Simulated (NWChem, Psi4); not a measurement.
# What BP86 and CCSD cost for ZnNH3

ZnNH3 (SMILES [NH2][ZnH]) has 5 atoms, and is taken here as neutral and with spin multiplicity 1. A run at the CCSD/def2-SVPD level (78 basis functions) took 23 s in Psi4, on 1 thread of an Intel Xeon Platinum 8259CL (Cascade Lake).

Neighbour distances: Zn–N 1.82 Å, Zn–H 1.52 Å, N–H 1.01 Å. Single points, run with Psi4 1.11.

| Method | Basis | Energy (hartree) | Correlation energy (hartree) | HOMO–LUMO gap (eV) | Dipole (D) | Wall time | Hardware | Notes |
| --- | --- | --- | --- | --- | --- | --- | --- | --- |
| BP86 | pcseg-2 (128 functions) | −1836.28397 | – | 4.83 | 0.89 | 34 s | 1 thread, Intel Xeon 6975P-C (Granite Rapids) | also forces |
| HF | def2-SVPD (78 functions) | −1833.70775 | – | 11.79 | 0.91 | 3.9 s | 1 thread, Intel Xeon Platinum 8259CL (Cascade Lake) |  |
| PBE0 | def2-SVP (60 functions) | −1835.31908 | – | 6.76 | 0.99 | 20 s | 1 thread, AMD EPYC 7R43 (Zen 3) | also forces |
| MP2 | def2-SVPD (78 functions) | −1834.29399 | −0.58624 | – | – | 7.5 s | 1 thread, Intel Xeon Platinum 8259CL (Cascade Lake) | 6 frozen orbitals |
| CCSD | def2-SVPD (78 functions) | −1834.28001 | −0.57226 | – | – | 23 s | 1 thread, Intel Xeon Platinum 8259CL (Cascade Lake) | 6 frozen orbitals |

With matching settings and hardware, CCSD/def2-SVPD took about 3.0 times as long as MP2/def2-SVPD. MP2/def2-SVPD gives 102 % of the correlation energy of CCSD/def2-SVPD.

The geometry is the same as above. Single points, computed with NWChem 7.3.0.

| Method | Basis | Energy (hartree) | Correlation energy (hartree) | Dipole (D) | Notes |
| --- | --- | --- | --- | --- | --- |
| B97-D | 6-31G* (54 functions) | −1836.42072 | – | 1.19 |  |
| TPSS-D2 | pcseg-1 | −1835.75031 | – | – |  |
| HF | 6-31G* (54 functions) | −1833.66028 | – | – |  |
| TPSSh | pcseg-2 (128 functions) | −1835.99865 | – | 0.89 |  |
| MP2 | def2-SVP (60 functions) | −1834.24578 | −0.55529 | – | 6 frozen orbitals |

No ratio to B97-D/6-31G* is drawn for TPSS-D2/pcseg-1, TPSSh/pcseg-2 or MP2/def2-SVP, since the runs differ in hardware and settings.

The CCSD/def2-SVPD run was launched with `psi4 --qcschema h3nzn.json -n 1 --memory 1600MB`.

Each time is the wall time of a single run on a shared host, where other jobs can slow it. Results belong to these settings; their convergence is not shown here.
